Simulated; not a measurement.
# Hf7AsO15 at 3 levels of theory: results, times and hardware

The system is a supercell of composition Hf7AsO15. A run at the HSE06 level (23 atoms, 1×1×1 shifted k mesh) needed 41 s, on one NVIDIA H100 GPU and 2 threads of an AMD EPYC 7R13 (Zen 3), building on an earlier run. Every run below took under a minute.

Cell: 23 atoms, edges of 7.192, 7.352 and 7.330 Å, angles of 58.7°, 60.8° and 60.5°, 11.91 Å³ per atom. Single points with forces, computed with an electronic-structure code. Settings: a 1×1×1 shifted k mesh; spin-polarised; total moment held. Each one ran with one NVIDIA H100 GPU and 2 threads of an AMD EPYC 7R13 (Zen 3).
- PBE (plane waves to 550 eV with PAW (an earlier set)): 3.2 s; gap 0.78 eV, largest force 0.033 eV/Å, net moment 1.00 μB
- r²SCAN (plane waves to 500 eV with PAW (an earlier set)): 8.9 s; gap 1.23 eV, largest force 0.563 eV/Å, net moment 1.00 μB
- HSE06 (plane waves to 420 eV with PAW (an earlier set); started from an earlier run; also populations, field gradients and analysis of states): 41 s; gap 1.92 eV, largest force 0.752 eV/Å, net moment 1.00 μB

No ratio to PBE is drawn for r²SCAN or HSE06, since the runs differ in settings. At one k point in this cell, the results of HSE06 may be off.

Times are wall-clock times, each measured once on a shared host, where other jobs can slow it. Other jobs may have used the GPU too. The program was a development build of December 2026, and later builds may differ in speed. With spin, its times can include a search for a lower state. Gaps lie between the cell's highest filled and lowest empty level on the k mesh. The 1×1×1 mesh is coarse, and a denser one would cost more. The results hold for the settings shown, and need not be converged.
